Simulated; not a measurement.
Timings for Si2H4OF: r²SCAN, CCSD(T) and more

Si2H4OF (SMILES F[SiH]O[SiH3]) has 8 atoms, and is taken here as neutral and with spin multiplicity 2. A run at the CCSD(T)/def2-SVP level (84 basis functions) finished in 9.0 s, on 1 thread of an Intel Xeon 6975P-C (Granite Rapids).

Neighbour distances: Si–F 1.62 Å, Si–O 1.64 to 1.66 Å, Si–H 1.48 to 1.50 Å. Single points, computed with an electronic-structure code. Settings: unrestricted. Hardware for each run: 1 thread of an Intel Xeon 6975P-C (Granite Rapids).

Method   Basis                       Energy (hartree)  Correlation energy (hartree)  Dipole (D)  Wall time  Notes
PBE0     def2-TZVPD (202 functions)  −756.22552        –                             1.10        8.4 s      also forces
MP2      def2-TZVPP (202 functions)  −755.42551        −0.70616                      –           4.8 s      12 frozen orbitals
CCSD(T)  def2-SVP (84 functions)     −754.86274        −0.59101                      –           9.0 s      12 frozen orbitals

No ratio to PBE0/def2-TZVPD is drawn for MP2/def2-TZVPP or CCSD(T)/def2-SVP, since the runs differ in settings.

Another geometry was used too. Neighbour distances: Si–F 1.62 Å, Si–O 1.61 to 1.63 Å, Si–H 1.45 to 1.46 Å. Single point, computed with an electronic-structure code. Settings: def2-SVP (84 functions); unrestricted; no search from other starts. r²SCAN-D4 took 2.1 s on 1 thread of an Intel Xeon 6975P-C (Granite Rapids). Result: energy −756.07460 hartree.

The CCSD(T)/def2-SVP run was launched with:
    dft run input.yaml --threads 1 --pin off --max-ram 2610MiB --events-out events.jsonl --progress --plain --runs-dir runs

Times are wall-clock times, each measured once on a shared host, where other jobs can slow it. The program was a development build of December 2026, and later builds may differ in speed. Unless noted, its times include a search for a lower state from other starts. The results hold for the settings shown, and need not be converged.
